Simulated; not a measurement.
# How long does HSE06 take for Li31CCl32?

The system is a supercell of composition Li31CCl32 with a charge of +2 per cell. A run at the HSE06 level (64 atoms, 1×1×1 shifted k mesh) finished in 19 s, on one NVIDIA GB200 GPU and 8 threads of an Arm Neoverse V2. Every run below took under a minute.

Cell: 64 atoms, edges of 10.133 Å, angles of 90°, 16.26 Å³ per atom. Single point with forces, populations and analysis of states, computed with an electronic-structure code. Settings: plane waves to 420 eV with PAW; a 1×1×1 shifted k mesh; spin-polarised; symmetry off. HSE06 took 19 s on one NVIDIA GB200 GPU and 8 threads of an Arm Neoverse V2. Result: largest force 0.228 eV/Å.

At one k point in this cell, the results of HSE06 may be off.

Starting cell: 64 atoms, edges of 10.133 Å, angles of 90°, 16.26 Å³ per atom. Its atoms' positions may differ from those above. Relaxation of the atoms, computed with an electronic-structure code. Further output: populations. Settings: plane waves to 420 eV with PAW; a 1×1×1 shifted k mesh; spin-polarised; symmetry off. PBEsol took 12 s on one NVIDIA GB200 GPU and 8 threads of an Arm Neoverse V2. Result: gap 1.41 eV, net moment 1.00 μB.

The HSE06 run was launched with `dft run in.yaml --threads 8 --pin off --max-ram 118750MiB --runs-dir r --events-out ev --progress --plain --backend cuda --devices 0, --max-vram 170GiB`.

Each time is the wall time of a single run on a shared host, where other jobs can slow it. Other jobs may have used the GPU too. The program was a development build of December 2026, and later builds may differ in speed. With spin, its times can include a search for a lower state. Gaps lie between the cell's highest filled and lowest empty level on the k mesh. Results belong to these settings; their convergence is not shown here.
